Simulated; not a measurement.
# C4H9Al at 2 levels of theory: results, times and hardware

C4H9Al (SMILES C[C]1([AlH2])CC1) has 14 atoms, and is taken here as neutral and with spin multiplicity 1. A run at the r²SCAN-D4/def2-SVP level (119 basis functions) took 1.3 s, on 2 threads of an Intel Xeon Platinum 8488C (Sapphire Rapids). Every run below took under ten seconds.

Neighbour distances: Al–C 1.99 Å, C–C 1.49 to 1.52 Å, Al–H 1.55 Å, C–H 1.08 to 1.09 Å. Single points, run with an electronic-structure code. Each run used 2 threads of an Intel Xeon Platinum 8488C (Sapphire Rapids).

| Method | Basis | Energy (hartree) | Wall time | Notes |
| --- | --- | --- | --- | --- |
| r²SCAN-D4 | def2-SVP (119 functions) | −399.89621 | 1.3 s | no search from other starts |
| HF | STO-3G (38 functions) | −393.83915 | 0.16 s |  |

No cost ratio is given, since the runs differ in settings.

The r²SCAN-D4/def2-SVP run was launched with `dft run input.yaml --threads 2 --pin off --max-ram 4350MiB --events-out events.jsonl --progress --plain --runs-dir runs`.

Times are wall-clock times, each measured once on a shared host, where other jobs can slow it. The times of the program are those of a development build of December 2026. Unless noted, its times include a search for a lower state from other starts. The results hold for the settings shown, and need not be converged.
